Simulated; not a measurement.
# SnGeH2O: results and run times by method

SnGeH2O (SMILES [OH][Ge]=[SnH+]) has 5 atoms, and is taken here with a charge of +1 and with spin multiplicity 2. A run at the r²SCAN-D4/def2-SVP level (82 basis functions) took 3.6 s, on 1 thread of an Intel Xeon at 2.7 GHz. Every run below took under ten seconds.

Neighbour distances: Sn–Ge 2.91 Å, Ge–O 1.69 Å, Sn–H 1.89 Å, O–H 0.96 Å. Single points, computed with an electronic-structure code. Settings: unrestricted. Each run used 1 thread of an Intel Xeon at 2.7 GHz.

| Method | Basis | Energy (hartree) | Wall time | Notes |
| --- | --- | --- | --- | --- |
| r²SCAN-D4 | def2-SVP (82 functions) | −2367.16721 | 3.6 s | no search from other starts; core potential |
| HF | STO-3G (52 functions) | −8089.84068 | 8.1 s |  |

No cost ratio is given, since the runs differ in settings.

The r²SCAN-D4/def2-SVP run was launched with `dft run input.yaml --threads 1 --pin off --max-ram 2610MiB --events-out events.jsonl --progress --plain --runs-dir runs`.

Each time is the wall time of a single run on a shared host, where other jobs can slow it. The program was a development build of December 2026, and later builds may differ in speed. Unless noted, its times include a search for a lower state from other starts. The results hold for the settings shown, and need not be converged.
